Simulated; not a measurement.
# CH4OS: results and run times by method

CH4OS (SMILES CSO) has 7 atoms, and is taken here as neutral and with spin multiplicity 1. A run at the CCSD(T)/def2-TZVPP level (160 basis functions) needed 16 s, on 2 threads of an Arm Neoverse V2. Every run below took under a minute.

Neighbour distances: S–O 1.66 Å, C–S 1.79 Å, O–H 0.96 Å, C–H 1.09 Å. Single points, run with an electronic-structure code. Settings: def2-TZVPP (160 functions). Hardware for each run: 2 threads of an Arm Neoverse V2.

| Method | Energy (hartree) | Correlation energy (hartree) | HOMO–LUMO gap (eV) | Wall time | Notes |
| --- | --- | --- | --- | --- | --- |
| PBE-D4 | −513.66675 | – | – | 1.1 s |  |
| r²SCAN-D4 | −513.87759 | – | – | 2.4 s |  |
| B3LYP-D4 | −513.99597 | – | – | 1.4 s |  |
| PBE0-D4 | −513.70225 | – | 6.32 | 1.5 s |  |
| ωB97M-V | −513.89751 | – | – | 4.1 s |  |
| CCSD(T) | −513.27764 | −0.65311 | – | 16 s | 7 frozen orbitals |

At the same numerical settings on the same kind of machine, r²SCAN-D4 took about 2.1 times as long as PBE-D4, ωB97M-V about 3.6 times and CCSD(T) about 14 times.

The CCSD(T) run was launched with `dft run in.yaml --threads 2 --pin off --events-out ev --progress --plain --max-ram 4352MiB`.

Each time is the wall time of a single run on a shared host, where other jobs can slow it. The program was a development build of December 2026, and later builds may differ in speed. Unless noted, its times include a search for a lower state from other starts. Results belong to these settings; their convergence is not shown here.
